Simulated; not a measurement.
# Ti24AlC3H9O48 at 4 levels of theory: results, times and hardware

The system is a slab of composition Ti24AlC3H9O48. A run at the HSE06-D3(BJ) level (85 atoms, 3×2×1 k mesh) took 61 s, on one NVIDIA H100 GPU and 4 threads of an AMD EPYC 7R13 (Zen 3). Every run below took under five minutes.

Cell: 85 atoms, edges of 6.497, 8.877 and 27.775 Å, angles of 90°. Single points, computed with an electronic-structure code. Settings: a 3×2×1 k mesh; no spin polarisation.

| Method | Basis | Gap (eV) | Largest force (eV/Å) | Wall time | Hardware | Notes |
| --- | --- | --- | --- | --- | --- | --- |
| PBE | PAW, 420 eV | 1.71 | 3.609 | 43 s | 8 threads, Intel Xeon Platinum 8375C (Ice Lake) | also forces |
| RPBE | PAW, 420 eV | 1.73 | 3.635 | 41 s | 8 threads, Intel Xeon Platinum 8375C (Ice Lake) | also forces |
| r²SCAN | PAW, 500 eV | 1.99 | 3.798 | 93 s | 8 threads, Intel Xeon Platinum 8375C (Ice Lake) | also forces |
| HSE06-D3(BJ) | PAW, 420 eV | 3.05 | – | 61 s | 1 × NVIDIA H100 + 4 threads, AMD EPYC 7R13 (Zen 3) |  |

No ratio to PBE is drawn for r²SCAN or HSE06-D3(BJ), since the runs differ in hardware or settings. From PBE to HSE06-D3(BJ) the gap goes from 1.71 to 3.05 eV. The forces show that the atoms are well away from equilibrium.

The r²SCAN run was launched with `dft run input.yaml --threads 8 --pin off --max-ram 15360MiB --backend cpu --events-out ev --progress --plain --runs-dir out`.

Each time is the wall time of a single run on a host shared with other jobs, which makes it rough. Other jobs may have used the GPU too. The times of the program are those of a development build of December 2026. Gaps lie between the cell's highest filled and lowest empty level on the k mesh. Results belong to these settings; their convergence is not shown here.
